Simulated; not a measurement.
# What PBE and MP2 cost for C5H9

C5H9 has 14 atoms, and is taken here with a charge of +1 and with spin multiplicity 1. A run at the MP2/def2-QZVPP level (550 basis functions) needed 78 s, on 4 threads of an Intel Xeon at 2.5 GHz (Skylake/Cascade Lake). Every run below took under five minutes.

Neighbour distances: C–C 1.35 to 1.79 Å, C–H 1.08 to 1.10 Å. Single points, run with an electronic-structure code. Hardware for each run: 4 threads of an Intel Xeon at 2.5 GHz (Skylake/Cascade Lake).

| Method | Basis | Energy (hartree) | Correlation energy (hartree) | Wall time | Notes |
| --- | --- | --- | --- | --- | --- |
| LDA | def2-TZVPP | −193.82714 | – | 3.2 s |  |
| PBE-D4 | def2-TZVPP | −195.42436 | – | 5.0 s |  |
| r²SCAN-D4 | def2-TZVPP | −195.56998 | – | 8.2 s |  |
| B3LYP-D4 | def2-TZVPP | −195.71312 | – | 7.0 s |  |
| PBE0-D4 | def2-SVP (115 functions) | −195.24077 | – | 2.3 s |  |
| ωB97M-V | def2-TZVPP | −195.58114 | – | 16 s |  |
| B2PLYP | def2-TZVPP | −195.50237 | – | 16 s | 5 frozen orbitals |
| MP2 | def2-QZVPP (550 functions) | −195.22488 | −0.86753 | 78 s | 5 frozen orbitals |
| CCSD(T) | def2-TZVPP | −195.24977 | −0.90145 | 4.5 min | 5 frozen orbitals |

On like hardware and at like settings, ωB97M-V/def2-TZVPP took about 3.3 times as long as PBE-D4/def2-TZVPP, B2PLYP/def2-TZVPP about 3.1 times and CCSD(T)/def2-TZVPP about 53 times. No ratio to PBE-D4/def2-TZVPP is drawn for PBE0-D4/def2-SVP or MP2/def2-QZVPP, since the runs differ in settings.

The MP2/def2-QZVPP run was launched with `dft run input.yaml --threads 4 --pin off --max-ram 10240MiB --backend cpu --events-out ev --progress --plain --runs-dir out`.

Times are wall-clock times, each measured once on a host shared with other jobs, which makes it rough. The times of the program are those of a development build of December 2026. Unless noted, its times include a search for a lower state from other starts. Results belong to these settings; their convergence is not shown here.
